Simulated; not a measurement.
# How long does HSE06 take for Ga32N31?

The system is a supercell of composition Ga32N31 with a charge of +1 per cell. A run at the HSE06 level (63 atoms, 1×1×1 shifted k mesh) took 21 s, on one NVIDIA GB300 GPU and 8 threads of an Arm Neoverse V2.

Cell: 63 atoms, edges of 8.996 Å, angles of 90°, 11.56 Å³ per atom. Single point with forces, populations and analysis of states, run with an electronic-structure code. Settings: plane waves to 420 eV with PAW; a 1×1×1 shifted k mesh; no spin polarisation; symmetry off. HSE06 took 21 s on one NVIDIA GB300 GPU and 8 threads of an Arm Neoverse V2. Result: gap 3.53 eV, largest force 0.179 eV/Å.

Starting cell: 63 atoms, edges of 8.996 Å, angles of 90°, 11.56 Å³ per atom. Its atoms' positions may differ from those above. Relaxation of the atoms, run with an electronic-structure code. Further output: populations. Settings: plane waves to 420 eV with PAW; a 1×1×1 shifted k mesh; no spin polarisation; symmetry off. PBEsol took 5.8 s on one NVIDIA GB300 GPU and 8 threads of an Arm Neoverse V2. Result: gap 2.53 eV.

The HSE06 run was launched with `dft run in.yaml --threads 8 --pin off --max-ram 118750MiB --runs-dir r --events-out ev --progress --plain --backend cuda --devices 0,`.

Each time is the wall time of a single run on a host shared with other jobs, which makes it rough. Other jobs may have used the GPU too. The program was a development build of December 2026, and later builds may differ in speed. Gaps lie between the cell's highest filled and lowest empty level on the k mesh. The 1×1×1 mesh is coarse, and a denser one would cost more. The results hold for the settings shown, and need not be converged.
